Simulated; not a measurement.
# CH2AlFO: results and run times by method

CH2AlFO (SMILES O=[CH][AlH][F]) has 6 atoms, and is taken here as neutral and with spin multiplicity 1. A run at the CCSD(T)/def2-TZVPP level (163 basis functions) took 25 s, on 2 threads of an Arm Neoverse V1.

Neighbour distances include: Al–F 1.65 Å, Al–C 2.01 Å, C–O 1.21 Å, Al–H 1.57 Å. Single points, computed with an electronic-structure code. Each one ran with 2 threads of an Arm Neoverse V1.

| Method | Basis | Energy (hartree) | Correlation energy (hartree) | HOMO–LUMO gap (eV) | Dipole (D) | Wall time | Notes |
| --- | --- | --- | --- | --- | --- | --- | --- |
| LDA | def2-TZVPP (163 functions) | −454.35348 | – | 1.94 | – | 0.85 s |  |
| BLYP-D4 | def2-TZVPP (163 functions) | −456.93220 | – | 2.12 | – | 1.4 s |  |
| B97M-V | def2-TZVPP (163 functions) | −456.82789 | – | 2.63 | – | 6.0 s |  |
| r²SCAN-D4 | def2-TZVPP (163 functions) | −456.81436 | – | 2.48 | 0.72 | 3.7 s | also forces |
| CAM-B3LYP-D4 | def2-TZVPP (163 functions) | −456.88806 | – | 7.00 | – | 2.0 s |  |
| HSE06-D4 | def2-TZVPP (163 functions) | −456.58951 | – | 3.71 | – | 1.9 s |  |
| PBE0-D4 | def2-TZVPP (163 functions) | −456.60517 | – | 4.49 | – | 1.8 s |  |
| B2PLYP | def2-TZVPP (163 functions) | −456.69857 | – | – | – | 3.4 s | 8 frozen orbitals |
| MP2 | def2-QZVPP (301 functions) | −456.18294 | −0.76808 | – | – | 9.5 s | 8 frozen orbitals |
| RPA@PBE | def2-TZVPP (163 functions) | −456.45925 | −1.11332 | – | – | 3.2 s | 8 frozen orbitals |
| CCSD(T) | def2-TZVPP (163 functions) | −456.14779 | −0.75047 | – | – | 25 s | 8 frozen orbitals |

At the same numerical settings on the same kind of machine, B2PLYP/def2-TZVPP took about 2.3 times as long as BLYP-D4/def2-TZVPP, RPA@PBE/def2-TZVPP about 2.2 times and CCSD(T)/def2-TZVPP about 17 times. No ratio to BLYP-D4/def2-TZVPP is drawn for r²SCAN-D4/def2-TZVPP or MP2/def2-QZVPP, since the runs differ in settings.

The CCSD(T)/def2-TZVPP run was launched with `dft run in.yaml --threads 2 --pin off --events-out ev --progress --plain --max-ram 4352MiB`.

Times are wall-clock times, each measured once on a shared host, where other jobs can slow it. The times of the program are those of a development build of December 2026. Unless noted, its times include a search for a lower state from other starts. The results hold for the settings shown, and need not be converged.
